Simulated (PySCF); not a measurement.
# Timings for C3H5NOSi: r²SCAN, MP2 and more

C3H5NOSi (SMILES N#CCC(=O)[SiH3]) has 11 atoms, and is taken here as neutral and with spin multiplicity 1. A run at the MP2/cc-pVDZ level (113 basis functions) finished in 63 s in PySCF, on 1 thread of an Intel Xeon at 2.7 GHz.

Neighbour distances include: Si–C 1.93 Å, C–O 1.20 Å, C–N 1.14 Å, C–C 1.44 to 1.53 Å. Single points with forces, run with PySCF 2.14.0. Hardware for each run: 1 thread of an Intel Xeon at 2.7 GHz.

| Method | Basis | Energy (hartree) | Correlation energy (hartree) | HOMO–LUMO gap (eV) | Dipole (D) | Wall time | Notes |
| --- | --- | --- | --- | --- | --- | --- | --- |
| r²SCAN | def2-SVP (113 functions) | −536.30040 | – | 3.59 | 2.61 | 2.0 min |  |
| HF | def2-SVP (113 functions) | −534.44396 | – | 13.61 | 2.78 | 32 s |  |
| B3LYP | 6-31G* (104 functions) | −536.74843 | – | 5.31 | 2.59 | 71 s | Cartesian functions |
| PBE0 | def2-SVP (113 functions) | −536.06140 | – | 5.73 | 2.58 | 92 s |  |
| MP2 | cc-pVDZ (113 functions) | −535.56448 | −0.82021 | – | – | 63 s | 10 frozen orbitals |

At the same numerical settings on the same kind of machine, PBE0/def2-SVP took about 0.77 times as long as r²SCAN/def2-SVP. A ratio under one can come from fewer iterations or a quieter host. No ratio to r²SCAN/def2-SVP is drawn for B3LYP/6-31G* or MP2/cc-pVDZ, since the runs differ in settings.

The MP2/cc-pVDZ run was launched with `OMP_NUM_THREADS=1 python job.py`.

Each time is the wall time of a single run on a shared host, where other jobs can slow it. The results hold for the settings shown, and need not be converged.
